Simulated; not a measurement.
BGeSOCl: results and run times by method

BGeSOCl (SMILES O=BCl.[S+]#[Ge-]) has 5 atoms, and is taken here as neutral and with spin multiplicity 1. A run at the CCSD(T)/def2-SVPD level (135 basis functions) needed 71 s, on 1 thread of an Intel Xeon at 2.5 GHz (Skylake/Cascade Lake). Every run below took under five minutes.

Neighbour distances: Ge–S 2.04 Å, B–Cl 1.64 Å, B–O 1.19 Å. No bond of normal length joins GeS and BOCl, which come within 2.84 Å. Single points, run with an electronic-structure code. Settings: def2-SVPD (135 functions). Each run used 1 thread of an Intel Xeon at 2.5 GHz (Skylake/Cascade Lake).

Method            Energy (hartree)  Correlation energy (hartree)  Wall time  Notes
PBE               −3034.19846       –                             6.0 s
SVWN5             −3028.19621       –                             4.5 s
B97M-V            −3034.35377       –                             25 s
HF                −3031.44241       –                             8.7 s
B3LYP-D3(BJ)-ATM  −3035.06956       –                             14 s
LC-ωPBE           −3034.36513       –                             8.1 s
ωB97M-V           −3034.80698       –                             35 s
CCSD(T)           −3032.25915       −0.81674                      71 s       21 frozen orbitals

At the same numerical settings on the same kind of machine, B97M-V took about 4.2 times as long as PBE, and ωB97M-V about 5.8 times. No ratio to PBE is drawn for CCSD(T), since the runs differ in settings.

The CCSD(T) run was launched with:
    dft run molecule.yaml --threads 1 --pin off --max-ram 2610MiB --events-out events.jsonl --progress --plain --runs-dir runs

Times are wall-clock times, each measured once on a shared host, where other jobs can slow it. The program was a development build of December 2026, and later builds may differ in speed. Unless noted, its times include a search for a lower state from other starts. The results hold for the settings shown, and need not be converged.
